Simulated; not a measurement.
# C2H5NOZn: results and run times by method

C2H5NOZn (SMILES [CH3][Zn][O]C=N) has 10 atoms, and is taken here as neutral and with spin multiplicity 1. A run at the CCSD(T)/def2-TZVPP level (258 basis functions) needed 4.7 min, on 4 threads of an Arm Neoverse V2. Every run below took under five minutes.

Neighbour distances include: Zn–O 1.81 Å, Zn–C 1.92 Å, C–O 1.32 Å, C–N 1.27 Å. Single points, computed with an electronic-structure code. Each run used 4 threads of an Arm Neoverse V2.

| Method | Basis | Energy (hartree) | Correlation energy (hartree) | HOMO–LUMO gap (eV) | Dipole (D) | Wall time | Notes |
| --- | --- | --- | --- | --- | --- | --- | --- |
| BLYP-D4 | def2-TZVPP (258 functions) | −1988.72821 | – | 4.50 | – | 2.5 s |  |
| revPBE-D4 | def2-TZVPP (258 functions) | −1988.52785 | – | 4.61 | – | 2.5 s |  |
| B97M-V | def2-TZVPP (258 functions) | −1988.30091 | – | 5.06 | – | 12 s |  |
| r²SCAN-D4 | def2-TZVPP (258 functions) | −1988.56235 | – | 5.24 | 3.87 | 6.5 s | also forces |
| HSE06-D4 | def2-TZVPP (258 functions) | −1988.19006 | – | 6.11 | – | 6.5 s |  |
| LC-ωPBE | def2-TZVPP (258 functions) | −1988.32482 | – | 11.66 | – | 6.0 s |  |
| PBE0-D4 | def2-TZVPP (258 functions) | −1988.20268 | – | 6.88 | – | 5.5 s |  |
| PBE-QIDH | def2-TZVPP (258 functions) | −1987.91913 | – | – | – | 7.0 s | 13 frozen orbitals |
| MP2 | def2-QZVPP (478 functions) | −1987.27815 | −1.37679 | – | – | 32 s | 13 frozen orbitals |
| RPA@PBE | def2-TZVPP (258 functions) | −1987.63325 | −1.87024 | – | – | 7.5 s | 13 frozen orbitals |
| CCSD(T) | def2-TZVPP (258 functions) | −1987.15762 | −1.30836 | – | – | 4.7 min | 13 frozen orbitals |

On like hardware and at like settings, PBE-QIDH/def2-TZVPP took about 2.7 times as long as BLYP-D4/def2-TZVPP, RPA@PBE/def2-TZVPP about 2.9 times and CCSD(T)/def2-TZVPP about 110 times. No ratio to BLYP-D4/def2-TZVPP is drawn for r²SCAN-D4/def2-TZVPP or MP2/def2-QZVPP, since the runs differ in settings.

The CCSD(T)/def2-TZVPP run was launched with `dft run in.yaml --threads 4 --pin off --events-out ev --progress --plain --max-ram 10444MiB`.

Each time is the wall time of a single run on a host shared with other jobs, which makes it rough. The program was a development build of December 2026, and later builds may differ in speed. Unless noted, its times include a search for a lower state from other starts. The results hold for the settings shown, and need not be converged.
